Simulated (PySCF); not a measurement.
# NdCl2 at 2 levels of theory: results, times and hardware

NdCl2 has 3 atoms, and is taken here as neutral and with spin multiplicity 1. A run at the ωB97X level (67 basis functions) took 1.6 s in PySCF, on 2 threads of an AMD EPYC 9R45 (Zen 5), building on an earlier run. Every run below took under ten seconds.

Neighbour distances: Nd–Cl 2.65 Å. Single points with forces, run with PySCF 2.14.0. Settings: Nd lcecp-0-SVP with ECP50, Cl def2-SVP (67 functions); density fitting; 4 f electrons in the core, outside the multiplicity; started from an earlier run. Each run used 2 threads of an AMD EPYC 9R45 (Zen 5).

| Method | Energy (hartree) | HOMO–LUMO gap (eV) | Dipole (D) | Wall time |
| --- | --- | --- | --- | --- |
| revPBE | −947.92626 | 3.59 | 5.92 | 1.4 s |
| ωB97X | −948.06662 | 9.44 | 6.53 | 1.6 s |

No ratio is drawn from the two times, because of a start from an earlier run.

The ωB97X run was launched with `OMP_NUM_THREADS=2 python run.py`.

Times are wall-clock times, each measured once on a host shared with other jobs, which makes it rough. The results hold for the settings shown, and need not be converged.
